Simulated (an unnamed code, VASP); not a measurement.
Timings for TiSn: PBE and r²SCAN

The system is a crystal of composition TiSn. A relaxation of cell and atoms at the r²SCAN level (8 atoms, 6×4×4 k mesh) took 2.6 min in the unnamed code, on 2 threads of a virtual AMD Turin (Zen 5).

Starting cell: 8 atoms, space group Cmmm, edges of 3.877, 8.142 and 4.456 Å, angles of 90°, 17.59 Å³ per atom. Relaxation of cell and atoms, computed with the unnamed code. Settings: plane waves to 500 eV with PAW; a 6×4×4 k mesh; no spin polarisation. r²SCAN took 2.6 min on 2 threads of a virtual AMD Turin (Zen 5). Result: relaxed volume 19.58 Å³/atom, no gap.

Starting cell: 2 atoms, space group Cmmm, edges of 3.016, 3.016 and 4.971 Å, angles of 90°, 90° and 109.1°, 21.37 Å³ per atom. Relaxation of cell and atoms, computed with VASP 6.6.1. Settings: plane waves to 520 eV with PAW (Sn_d, Ti_sv); a 7×7×4 k mesh; no spin polarisation; PBE. Result: relaxed volume 19.85 Å³/atom, no gap.

The r²SCAN run was launched with:
    dft run input.yaml --threads 2 --pin off --max-ram 5120MiB --backend cpu --events-out ev --progress --plain --runs-dir out

Times are wall-clock times, each measured once on a host shared with other jobs, which makes it rough. The unnamed code was a development build of December 2026, and later builds may differ in speed. Results belong to these settings; their convergence is not shown here.
